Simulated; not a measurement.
# CH6AlNSSi: results and run times by method

CH6AlNSSi has 11 atoms, and is taken here as neutral and with spin multiplicity 3, which need not be its ground state. A run at the CAM-B3LYP/def2-mTZVPP level (149 basis functions) took 18 s, on 4 threads of an Arm Neoverse N1. Every run below took under a minute.

Neighbour distances include: Si–S 2.15 Å, Al–S 2.19 Å, Al–Si 2.61 Å, Si–N 1.73 Å. Single point with forces, computed with an electronic-structure code. Settings: def2-mTZVPP (149 functions); unrestricted. CAM-B3LYP took 18 s on 4 threads of an Arm Neoverse N1. Result: energy −1026.52592 hartree, dipole 5.57 D.

Another geometry was used too. Neighbour distances include: Si–S 2.26 Å, Al–S 2.30 Å, Al–Si 2.74 Å, Si–N 1.82 Å. The geometry need not be a minimum. Single point with forces, run with an electronic-structure code. Settings: def2-SVP (112 functions); unrestricted. LC-ωPBE took 14 s on 4 threads of an Arm Neoverse N1. Result: energy −1025.77596 hartree, dipole 7.30 D.

The CAM-B3LYP/def2-mTZVPP run was launched with `dft run in.yaml --threads 4 --pin off --events-out ev --progress --plain --max-ram 10444MiB`.

Each time is the wall time of a single run on a shared host, where other jobs can slow it. The program was a development build of December 2026, and later builds may differ in speed. Unless noted, its times include a search for a lower state from other starts. Results belong to these settings; their convergence is not shown here.
